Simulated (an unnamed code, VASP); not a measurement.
# The cost of calculations on LiH

The system is a sheet of composition LiH. A run at the HSE06 level (2 atoms, 8×8×1 k mesh) needed 5.8 min in VASP, with 1 MPI rank on an Intel Xeon Platinum 8375C (Ice Lake).

Cell: 2 atoms, edges of 2.691, 2.691 and 23.800 Å, angles of 90°. Single points with forces and stress, run with VASP 6.6.1. Settings: no spin polarisation.

| Method | Basis | k mesh | Gap (eV) | Wall time | Hardware |
| --- | --- | --- | --- | --- | --- |
| PBE | PAW (H, Li_sv), 650 eV | 10×10×1 | 1.15 | 32 s | 1 MPI rank, Intel Xeon 6975P-C (Granite Rapids) |
| r²SCAN | PAW (H, Li_sv), 720 eV | 10×10×1 | 1.63 | 2.2 min | 1 MPI rank, Intel Xeon 6975P-C (Granite Rapids) |
| HSE06 | PAW (H, Li_sv), 650 eV | 8×8×1 | 1.99 | 5.8 min | 1 MPI rank, Intel Xeon Platinum 8375C (Ice Lake) |

No ratio to PBE is drawn for r²SCAN or HSE06, since the runs differ in hardware or settings. The times of r²SCAN and HSE06 include a first step with PBE, which took 29 s and 43 s.

The cell is the same as above. Single points with forces, stress, bands on a path, DOS and populations, run with the unnamed code. Settings: no spin polarisation. Hardware for each run: 1 thread of an Arm Neoverse V1.

| Method | Basis | k mesh | Gap (eV) | Notes |
| --- | --- | --- | --- | --- |
| PBE | PAW, 420 eV | 10×10×1 | 1.15 | also Bader charges and fields on a grid |
| r²SCAN | PAW, 500 eV | 10×10×1 | 1.64 | also Bader charges |
| HSE06 | PAW, 420 eV | 8×8×1 | 1.99 | also fields on a grid |

No ratio to PBE is drawn for r²SCAN or HSE06, since the runs differ in settings.

Each step of the HSE06 (VASP) run was launched with `mpirun -np 1 vasp_std > vasp.out`.

Times are wall-clock times, each measured once on a shared host, where other jobs can slow it. The unnamed code was a development build of December 2026. Gaps are read on the k mesh, which can miss the band edges. Results belong to these settings; their convergence is not shown here.
